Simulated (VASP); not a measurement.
# CdZn15S16: results and run times by method

The system is a supercell of composition CdZn15S16. A run at the r²SCAN level (32 atoms, 3×3×2 k mesh) took 39 min in VASP, with 4 MPI ranks on an AMD EPYC 7R13 (Zen 3).

Cell: 32 atoms, edges of 7.645, 7.645 and 12.520 Å, angles of 90°, 90° and 120°, 19.81 Å³ per atom. Single points with forces and stress, run with VASP 6.6.1. Settings: a 3×3×2 k mesh; no spin polarisation.

| Method | Basis | Gap (eV) | Pressure (GPa) | Largest force (eV/Å) | Wall time | Hardware | Notes |
| --- | --- | --- | --- | --- | --- | --- | --- |
| PBE | PAW (Cd, S, Zn), 520 eV | 2.08 | 2.8 | 0.052 | 28 min | 1 MPI rank, AMD EPYC (Zen 5) |  |
| r²SCAN | PAW (Cd, S, Zn), 440 eV | 2.63 | 0.3 | 0.086 | 39 min | 4 MPI ranks, AMD EPYC 7R13 (Zen 3) | also field gradients |

No cost ratio is given, since the runs differ in hardware and settings. The time of r²SCAN includes a first step with PBE, which took 12 min.

Each step of the r²SCAN run was launched with `mpirun -np 4 vasp_std > vasp.out`.

Times are wall-clock times, each measured once on a host shared with other jobs, which makes it rough. Gaps lie between the cell's highest filled and lowest empty level on the k mesh. The results hold for the settings shown, and need not be converged.
